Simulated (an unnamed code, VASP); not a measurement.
# The cost of calculations on SrCrO3

The system is a crystal of composition SrCrO3. A run at the r²SCAN level (5 atoms, 6×6×6 k mesh) took 14 min in VASP, with 1 MPI rank on an AMD EPYC 7R13 (Zen 3).

Cell: 5 atoms, space group Pm-3m, edges of 3.893 Å, angles of 90°, 11.80 Å³ per atom. Single points with populations, computed with VASP 6.6.1. Settings: spin-polarised.

| Method | Basis | k mesh | Gap (eV) | Pressure (GPa) | Net moment (μB) | Wall time | Hardware |
| --- | --- | --- | --- | --- | --- | --- | --- |
| PBE | PAW (Cr_pv, O, Sr_sv), 520 eV | 7×7×7 | none | −5.5 | 2.00 | 74 s | 1 MPI rank, Intel Xeon Platinum 8488C (Sapphire Rapids) |
| r²SCAN | PAW (Cr_pv, O, Sr_sv), 660 eV | 6×6×6 | none | −9.6 | 2.00 | 14 min | 1 MPI rank, AMD EPYC 7R13 (Zen 3) |

No ratio is drawn from the two times, since the runs differ in hardware and settings. The time of r²SCAN includes a first step with PBE, which took 2.0 min. A busy host probably lengthened the run of r²SCAN.

Starting cell: 5 atoms, space group Pm-3m, edges of 4.112 Å, angles of 90°, 13.91 Å³ per atom. Relaxation of cell and atoms, run with the unnamed code. Settings: plane waves to 500 eV with PAW; a 5×5×5 k mesh; no spin polarisation. r²SCAN result: relaxed volume 10.82 Å³/atom, no gap.

Each step of the r²SCAN (VASP) run was launched with `mpirun -np 1 vasp_std > vasp.out`.

Times are wall-clock times, each measured once on a host shared with other jobs, which makes it rough. Results belong to these settings; their convergence is not shown here.
